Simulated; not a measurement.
# C3H6B2N2 at 3 levels of theory: results, times and hardware

C3H6B2N2 (SMILES Bc1nccn1B) has 13 atoms, and is taken here as neutral and with spin multiplicity 1. A run at the CCSD(T)/def2-SVP level (128 basis functions) finished in 8.7 s, on 2 threads of an Intel Xeon 6975P-C (Granite Rapids).

Neighbour distances include: C–N 1.33 to 1.42 Å, C–C 1.37 Å, B–N 1.43 Å, B–C 1.54 Å. Single points, run with an electronic-structure code. Each one ran with 2 threads of an Intel Xeon 6975P-C (Granite Rapids).
- MP2 (def2-TZVPP, 301 functions; 7 frozen orbitals): 7.2 s; energy −276.52832 hartree, correlation energy −1.06793 hartree
- CCSD(T) (def2-SVP, 128 functions; 7 frozen orbitals): 8.7 s; energy −276.11438 hartree, correlation energy −0.95988 hartree

No cost ratio is given, since the runs differ in settings.

Another geometry was used too. Neighbour distances include: C–N 1.32 to 1.41 Å, C–C 1.36 Å, B–N 1.42 Å, B–C 1.53 Å. Single point, run with an electronic-structure code. Settings: def2-SVP (128 functions); no search from other starts. r²SCAN-D4 took 1.2 s on 2 threads of an Intel Xeon 6975P-C (Granite Rapids). Result: energy −276.74905 hartree, HOMO–LUMO gap 3.59 eV.

The CCSD(T)/def2-SVP run was launched with `dft run input.yaml --threads 2 --pin off --max-ram 5220MiB --events-out events.jsonl --progress --plain --runs-dir runs`.

Each time is the wall time of a single run on a shared host, where other jobs can slow it. The times of the program are those of a development build of December 2026. Unless noted, its times include a search for a lower state from other starts. The results hold for the settings shown, and need not be converged.
